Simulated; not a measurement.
# MgLa35O54 at 2 levels of theory: results, times and hardware

The system is a supercell of composition MgLa35O54. A run at the r²SCAN level (90 atoms, 1×1×1 k mesh) needed 66 s, on 8 threads of an Intel Xeon Platinum 8488C (Sapphire Rapids).

Cell: 90 atoms, edges of 11.822, 11.822 and 12.376 Å, angles of 90°, 90° and 120°, 16.64 Å³ per atom. Single points with forces, computed with an electronic-structure code. Settings: a 1×1×1 k mesh; spin-polarised; total moment held. Each one ran with 8 threads of an Intel Xeon Platinum 8488C (Sapphire Rapids).
- PBE (plane waves to 420 eV with PAW (an earlier set); started from an earlier run): 35 s; gap 0.02 eV, largest force 0.062 eV/Å, net moment 1.00 μB
- r²SCAN (plane waves to 500 eV with PAW (an earlier set)): 66 s; gap 0.03 eV, largest force 0.127 eV/Å, net moment 1.00 μB

No ratio is drawn from the two times, since the runs differ in settings.

The r²SCAN run was launched with `dft run input.yaml --threads 8 --pin off --max-ram 19783MiB --backend cpu --events-out ev --progress --plain --runs-dir out`.

Times are wall-clock times, each measured once on a shared host, where other jobs can slow it. The program was a development build of December 2026, and later builds may differ in speed. With spin, its times can include a search for a lower state. Gaps lie between the cell's highest filled and lowest empty level on the k mesh. The results hold for the settings shown, and need not be converged.
